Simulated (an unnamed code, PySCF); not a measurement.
# The cost of calculations on C3H7F3N2Si

C3H7F3N2Si (SMILES FC(F)(F)C1CN[SiH2]N1) has 16 atoms, and is taken here as neutral and with spin multiplicity 1. A run at the CCSD(T)/def2-SVP level (165 basis functions) took 1.7 min in the unnamed code, on 4 threads of an Arm Neoverse V1.

Neighbour distances include: Si–N 1.73 to 1.75 Å, C–F 1.34 to 1.35 Å, C–N 1.45 to 1.46 Å, C–C 1.53 to 1.54 Å. Single points, computed with the unnamed code. Each one ran with 4 threads of an Arm Neoverse V1.
- MP2 (def2-TZVPP, 388 functions; 13 frozen orbitals): 20 s; energy −815.88642 hartree, correlation energy −1.76784 hartree
- CCSD(T) (def2-SVP, 165 functions; 13 frozen orbitals): 1.7 min; energy −814.85563 hartree, correlation energy −1.47464 hartree

No cost ratio is given, since the runs differ in settings.

Another geometry was used too. Neighbour distances include: Si–N 1.72 Å, C–F 1.34 Å, C–N 1.43 to 1.44 Å, C–C 1.53 Å. NMR calculation with field gradients and fields on a grid, run with PySCF 2.14.0 (with in-house routines). Settings: pcSseg-1 (195 functions); density fitting; PBE0. Result: mean C shielding 105.7 ppm, mean H shielding 28.56 ppm, HOMO–LUMO gap 7.28 eV.

A busy host probably lengthened the run of PBE0.

Another geometry was used too. Neighbour distances include: Si–N 1.72 Å, C–F 1.34 Å, C–N 1.43 to 1.44 Å, C–C 1.53 to 1.54 Å. Single point, computed with the unnamed code. Settings: def2-SVP (165 functions); no search from other starts. r²SCAN-D4 took 3.0 s on 4 threads of an Arm Neoverse V1. Result: energy −816.33565 hartree.

The CCSD(T)/def2-SVP run was launched with `dft run input.yaml --threads 4 --pin off --max-ram 7830MiB --events-out events.jsonl --progress --plain --runs-dir runs`.

Times are wall-clock times, each measured once on a shared host, where other jobs can slow it. The unnamed code was a development build of December 2026, and later builds may differ in speed. Unless noted, its times include a search for a lower state from other starts. Results belong to these settings; their convergence is not shown here.
